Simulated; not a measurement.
# What HF and r²SCAN cost for C5H5NSi

C5H5NSi (SMILES N#CC=CC#C[SiH3]) has 12 atoms, and is taken here as neutral and with spin multiplicity 1. A run at the r²SCAN-D4/def2-SVP level (127 basis functions) finished in 2.4 s, on 2 threads of an Arm Neoverse V2. Every run below took under ten seconds.

Neighbour distances include: Si–C 1.85 Å, C–N 1.15 Å, C–C 1.21 to 1.40 Å, Si–H 1.46 to 1.47 Å. Single points, computed with an electronic-structure code. Each one ran with 2 threads of an Arm Neoverse V2.
- r²SCAN-D4 (def2-SVP, 127 functions; no search from other starts): 2.4 s; energy −537.23038 hartree
- HF (STO-3G, 44 functions): 0.20 s; energy −529.15574 hartree

No ratio is drawn from the two times, since the runs differ in settings.

The r²SCAN-D4/def2-SVP run was launched with `dft run input.yaml --threads 2 --pin off --max-ram 4350MiB --events-out events.jsonl --progress --plain --runs-dir runs`.

Times are wall-clock times, each measured once on a shared host, where other jobs can slow it. The times of the program are those of a development build of December 2026. Unless noted, its times include a search for a lower state from other starts. The results hold for the settings shown, and need not be converged.
